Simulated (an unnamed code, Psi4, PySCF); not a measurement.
# What CCSD(T) cost for SiH2O2Cl2

SiH2O2Cl2 (SMILES O[Si](O)(Cl)Cl) has 7 atoms, and is taken here as neutral and with spin multiplicity 1. A run at the CCSD(T)/def2-TZVPP level (216 basis functions) finished in 59 s in the unnamed code, on 4 threads of an Arm Neoverse V2.

Neighbour distances: Si–Cl 2.03 to 2.04 Å, Si–O 1.61 to 1.62 Å, O–H 0.96 Å. Single points, computed with the unnamed code. Each one ran with 4 threads of an Arm Neoverse V2.

| Method | Basis | Energy (hartree) | Correlation energy (hartree) | HOMO–LUMO gap (eV) | Dipole (D) | Wall time | Notes |
| --- | --- | --- | --- | --- | --- | --- | --- |
| LDA | def2-TZVPP (216 functions) | −1356.67646 | – | 6.91 | – | 0.80 s |  |
| BLYP-D4 | def2-TZVPP (216 functions) | −1361.85425 | – | 6.80 | – | 1.4 s |  |
| B97M-V | def2-TZVPP (216 functions) | −1361.51786 | – | 7.82 | – | 5.5 s |  |
| r²SCAN-D4 | def2-TZVPP (216 functions) | −1361.72185 | – | 7.96 | 2.03 | 3.2 s | also forces |
| HSE06-D4 | def2-TZVPP (216 functions) | −1361.26922 | – | 8.63 | – | 2.1 s |  |
| PBE0-D4 | def2-TZVPP (216 functions) | −1361.29780 | – | 9.41 | – | 2.0 s |  |
| r²SCANh-D4 | def2-TZVPP (216 functions) | −1361.70869 | – | 8.81 | – | 3.5 s |  |
| B2PLYP | def2-TZVPP (216 functions) | −1361.40411 | – | – | – | 3.1 s | 17 frozen orbitals |
| MP2 | def2-QZVPP (384 functions) | −1360.26009 | −1.05754 | – | – | 9.5 s | 17 frozen orbitals |
| RPA@PBE | def2-TZVPP (216 functions) | −1360.61495 | −1.51631 | – | – | 3.4 s | 17 frozen orbitals |
| CCSD(T) | def2-TZVPP (216 functions) | −1360.20287 | −1.04268 | – | – | 59 s | 17 frozen orbitals |

With matching settings and hardware, B2PLYP/def2-TZVPP took about 2.2 times as long as BLYP-D4/def2-TZVPP, RPA@PBE/def2-TZVPP about 2.4 times and CCSD(T)/def2-TZVPP about 42 times. No ratio to BLYP-D4/def2-TZVPP is drawn for r²SCAN-D4/def2-TZVPP or MP2/def2-QZVPP, since the runs differ in settings.

Another geometry was used too. Neighbour distances: Si–Cl 2.03 to 2.04 Å, Si–O 1.62 Å, O–H 0.96 Å. Single points, computed with PySCF 2.14.0. Settings: def2-TZVPP (216 functions). Each run used 1 thread of an Arm Neoverse V1.

| Method | Energy (hartree) | Correlation energy (hartree) | HOMO–LUMO gap (eV) | Dipole (D) | Notes |
| --- | --- | --- | --- | --- | --- |
| PBE-D4 | −1361.19620 | – | 6.97 | 1.97 | density fitting with def2-universal-jkfit |
| r²SCAN-D4 | −1361.72191 | – | 7.96 | 2.03 | density fitting with def2-universal-jkfit |
| PBE0-D4 | −1361.29784 | – | 9.41 | 2.02 | density fitting with def2-universal-jkfit |
| B2PLYP | −1361.40411 | – | – | – | 17 frozen orbitals |
| MP2 | −1360.12806 | −0.96786 | – | – | 17 frozen orbitals |

No ratio to PBE-D4 is drawn for the higher levels, since the runs differ in settings.

Neighbour distances: Si–Cl 2.03 to 2.04 Å, Si–O 1.61 to 1.62 Å, O–H 0.96 Å. Single points, run with Psi4 1.11. Settings: density fitting. Each run used 2 threads of an AMD EPYC 7R43 (Zen 3).

| Method | Basis | Energy (hartree) | Correlation energy (hartree) | HOMO–LUMO gap (eV) | Dipole (D) | Notes |
| --- | --- | --- | --- | --- | --- | --- |
| PBE-D4 | def2-TZVPP (216 functions) | −1361.19619 | – | 6.97 | 2.00 |  |
| r²SCAN-D4 | def2-TZVPP (216 functions) | −1361.72177 | – | 7.96 | 2.06 |  |
| ωB97M-V | def2-TZVPP (216 functions) | −1361.77556 | – | 13.28 | 2.06 |  |
| MP2 | def2-QZVPP (384 functions) | −1360.25950 | −1.05719 | – | – | 17 frozen orbitals; density fitting for correlation |
| CCSD(T) | def2-TZVPP (216 functions) | −1360.20400 | −1.04400 | – | – | 17 frozen orbitals; density fitting for correlation |

No ratio to PBE-D4/def2-TZVPP is drawn for the higher levels, since the runs differ in settings.

Neighbour distances at the start: Si–Cl 2.03 to 2.05 Å, Si–O 1.61 to 1.62 Å, O–H 0.96 Å. Geometry optimisation, run with the unnamed code. Settings: def2-TZVP (185 functions). PBE0-D4 took 11 s on one NVIDIA H100 GPU and 4 threads of an AMD EPYC 7R13 (Zen 3). Result: energy −1361.29444 hartree, dipole 2.04 D.

The CCSD(T)/def2-TZVPP (unnamed code) run was launched with `dft run in.yaml --threads 4 --pin off --events-out ev --progress --plain --max-ram 10444MiB`.

Each time is the wall time of a single run on a host shared with other jobs, which makes it rough. Other jobs may have used the GPU too. The unnamed code was a development build of December 2026, and later builds may differ in speed. Unless noted, its times include a search for a lower state from other starts. The results hold for the settings shown, and need not be converged.
